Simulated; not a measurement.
# C30H22: results and run times by method

C30H22 (SMILES c1ccc(-c2ccc(-c3ccc(-c4ccc(-c5ccccc5)cc4)cc3)cc2)cc1) has 52 atoms, and is taken here as neutral and with spin multiplicity 1. A run at the PBE0-D4/def2-TZVP level (1062 basis functions) needed 12 s, on one NVIDIA H100 GPU and 2 threads of an AMD EPYC 7R13 (Zen 3), building on an earlier run. Every run below took under a minute.

Neighbour distances: C–C 1.39 to 1.48 Å, C–H 1.09 Å. Single points, computed with an electronic-structure code. Settings: def2-TZVP (1062 functions); no search from other starts; density fitting; started from an earlier run. Each run used one NVIDIA H100 GPU and 2 threads of an AMD EPYC 7R13 (Zen 3).

| Method | Energy (hartree) | HOMO–LUMO gap (eV) | Wall time | Notes |
| --- | --- | --- | --- | --- |
| PBE-D4 | −1155.44978 | 2.85 | 8.0 s |  |
| r²SCAN-D4 | −1156.23234 | 3.06 | 14 s | also forces |
| PBE0-D4 | −1155.54833 | 4.35 | 12 s | also forces |

No ratio to PBE-D4 is drawn for r²SCAN-D4 or PBE0-D4, since the runs differ in settings.

The PBE0-D4 run was launched with `dft run in.yaml --threads 2 --pin off --events-out ev --progress --plain --max-ram 32768MiB --backend cuda --devices 0, --max-vram 18GiB`.

Each time is the wall time of a single run on a host shared with other jobs, which makes it rough. Other jobs may have used the GPU too. The program was a development build of December 2026, and later builds may differ in speed. Results belong to these settings; their convergence is not shown here.
